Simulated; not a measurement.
# The cost of calculations on PH2O2

PH2O2 (SMILES O=P[OH2+]) has 5 atoms, and is taken here with a charge of +1 and with spin multiplicity 1. A run at the CCSD(T)/def2-TZVPP level (132 basis functions) took 3.9 s, on 2 threads of an Intel Xeon 6975P-C (Granite Rapids).

Neighbour distances: P–O 1.44 to 1.97 Å, O–H 0.97 to 0.98 Å. Single points, computed with an electronic-structure code. Hardware for each run: 2 threads of an Intel Xeon 6975P-C (Granite Rapids).

| Method | Basis | Energy (hartree) | Correlation energy (hartree) | HOMO–LUMO gap (eV) | Wall time | Notes |
| --- | --- | --- | --- | --- | --- | --- |
| PBE0 | def2-TZVPD (141 functions) | −492.50628 | – | 7.01 | 1.1 s | also forces |
| CCSD(T) | def2-TZVPP (132 functions) | −492.09262 | −0.65070 | – | 3.9 s | 7 frozen orbitals |

No ratio is drawn from the two times, since the runs differ in settings.

Another geometry was used too. Neighbour distances: P–O 1.40 to 2.01 Å, O–H 0.97 Å. Single point, run with an electronic-structure code. Settings: def2-SVP (56 functions); no search from other starts. r²SCAN-D4 took 0.38 s on 2 threads of an Intel Xeon 6975P-C (Granite Rapids). Result: energy −492.37651 hartree, HOMO–LUMO gap 5.23 eV.

The CCSD(T)/def2-TZVPP run was launched with `dft run input.yaml --threads 2 --pin off --max-ram 4350MiB --events-out events.jsonl --progress --plain --runs-dir runs`.

Times are wall-clock times, each measured once on a host shared with other jobs, which makes it rough. The times of the program are those of a development build of December 2026. Unless noted, its times include a search for a lower state from other starts. Results belong to these settings; their convergence is not shown here.
